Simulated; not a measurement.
# What r²SCAN and CCSD(T) cost for C4H5ClGeSe

C4H5ClGeSe (SMILES Clc1c[se][c]([GeH3])c1) has 12 atoms, and is taken here as neutral and with spin multiplicity 1. A run at the CCSD(T)/def2-SVP level (163 basis functions) needed 39 s, on 2 threads of an Intel Xeon 6975P-C (Granite Rapids).

Neighbour distances include: C–Se 1.86 to 1.88 Å, Ge–C 1.94 Å, C–Cl 1.74 Å, C–C 1.37 to 1.43 Å. Single points, computed with an electronic-structure code. Each one ran with 2 threads of an Intel Xeon 6975P-C (Granite Rapids).

| Method | Basis | Energy (hartree) | Correlation energy (hartree) | Wall time | Notes |
| --- | --- | --- | --- | --- | --- |
| MP2 | def2-TZVPP (332 functions) | −5090.48247 | −1.36121 | 18 s | 27 frozen orbitals |
| CCSD(T) | def2-SVP (163 functions) | −5089.43556 | −1.20655 | 39 s | 27 frozen orbitals |

No ratio is drawn from the two times, since the runs differ in settings.

Another geometry was used too. Neighbour distances include: C–Se 1.85 to 1.87 Å, Ge–C 1.94 Å, C–Cl 1.72 Å, C–C 1.36 to 1.42 Å. Single point, computed with an electronic-structure code. Settings: def2-SVP (163 functions); no search from other starts. r²SCAN-D4 took 2.3 s on 2 threads of an Intel Xeon 6975P-C (Granite Rapids). Result: energy −5093.22373 hartree, HOMO–LUMO gap 4.21 eV.

The CCSD(T)/def2-SVP run was launched with `dft run input.yaml --threads 2 --pin off --max-ram 5220MiB --events-out events.jsonl --progress --plain --runs-dir runs`.

Each time is the wall time of a single run on a host shared with other jobs, which makes it rough. The times of the program are those of a development build of December 2026. Unless noted, its times include a search for a lower state from other starts. The results hold for the settings shown, and need not be converged.
